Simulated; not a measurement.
# How long does CCSD(T) take for C4H5?

C4H5 (SMILES CC1=C[CH-]1) has 9 atoms, and is taken here with a charge of −1 and with spin multiplicity 1. A run at the CCSD(T)/def2-TZVPPD level (233 basis functions) needed 6.6 min, on 2 threads of an AMD EPYC 7R32.

Neighbour distances: C–C 1.30 to 1.58 Å, C–H 1.08 to 1.11 Å. Single points, computed with an electronic-structure code. Settings: def2-TZVPPD (233 functions). Each run used 2 threads of an AMD EPYC 7R32.
- PBE-D4: 3.2 s; energy −155.11596 hartree
- r²SCAN-D4: 6.0 s; energy −155.21793 hartree
- B3LYP-D4: 3.9 s; energy −155.33435 hartree
- PBE0-D4: 3.7 s; energy −155.12593 hartree, HOMO–LUMO gap 2.14 eV
- ωB97M-V: 14 s; energy −155.23900 hartree
- CCSD(T) (4 frozen orbitals): 6.6 min; energy −154.96628 hartree, correlation energy −0.74057 hartree

At the same numerical settings on the same kind of machine, r²SCAN-D4 took about 1.9 times as long as PBE-D4, ωB97M-V about 4.2 times and CCSD(T) about 120 times. The highest filled level lies above zero in at least one run, where the extra charge is then held only by the finite basis.

The CCSD(T) run was launched with `dft run in.yaml --threads 2 --pin off --events-out ev --progress --plain --max-ram 4352MiB`.

Times are wall-clock times, each measured once on a shared host, where other jobs can slow it. The times of the program are those of a development build of December 2026. Unless noted, its times include a search for a lower state from other starts. Results belong to these settings; their convergence is not shown here.
